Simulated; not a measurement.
# Cu15C4: results and run times by method

The system is a slab of composition Cu15C4. A run at the r²SCAN level (19 atoms, 18×18×1 k mesh) finished in 59 s, on 8 threads of an AMD EPYC 9R14 (Zen 4).

Cell: 19 atoms, edges of 2.556, 2.556 and 51.718 Å, angles of 90°, 90° and 120°. Single points with analysis of states, run with an electronic-structure code. Settings: an 18×18×1 k mesh; no spin polarisation. Hardware for each run: 8 threads of an AMD EPYC 9R14 (Zen 4).

| Method | Basis | Gap (eV) | Wall time | Notes |
| --- | --- | --- | --- | --- |
| LDA | PAW, 420 eV | none | 43 s | also fields on a grid |
| PBE | PAW, 420 eV | none | 35 s |  |
| r²SCAN | PAW, 500 eV | none | 59 s |  |

No ratio to PBE is drawn for r²SCAN, since the runs differ in settings.

The r²SCAN run was launched with `dft run input.yaml --threads 8 --pin off --max-ram 30720MiB --backend cpu --events-out ev --progress --plain --runs-dir out`.

Times are wall-clock times, each measured once on a host shared with other jobs, which makes it rough. The program was a development build of December 2026, and later builds may differ in speed. Results belong to these settings; their convergence is not shown here.
